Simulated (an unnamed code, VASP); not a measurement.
# How long does r²SCAN take for AlSbTe4?

The system is a crystal of composition AlSbTe4. A relaxation of cell and atoms at the r²SCAN+rVV10 level (6 atoms, 4×4×4 k mesh) needed 21 min in VASP, with 1 MPI rank on an Intel Xeon.

Starting cell: 6 atoms, space group F-43m, edges of 6.286 Å, angles of 60°, 29.27 Å³ per atom. Relaxation of cell and atoms, computed with VASP 6.6.1. Settings: plane waves to 550 eV with PAW (Al, Sb, Te); a 4×4×4 k mesh; no spin polarisation. r²SCAN+rVV10 took 21 min with 1 MPI rank on an Intel Xeon. Result: relaxed volume 30.78 Å³/atom, no gap.

The time of r²SCAN+rVV10 includes a first relaxation with PBE, which took 78 s.

Starting cell: 6 atoms, edges of 6.314, 6.318 and 6.392 Å, angles of 58.8°, 59.5° and 59.5°, 29.54 Å³ per atom. Relaxation of cell and atoms, run with the unnamed code. Settings: plane waves to 420 eV with PAW; a 4×4×4 k mesh; no spin polarisation; PBEsol. Result: relaxed volume 36.06 Å³/atom, gap 0.46 eV.

Each step of the r²SCAN+rVV10 run was launched with `mpirun -np 1 vasp_std > vasp.out`.

Each time is the wall time of a single run on a shared host, where other jobs can slow it. Gaps are read on the k mesh, which can miss the band edges. Results belong to these settings; their convergence is not shown here.
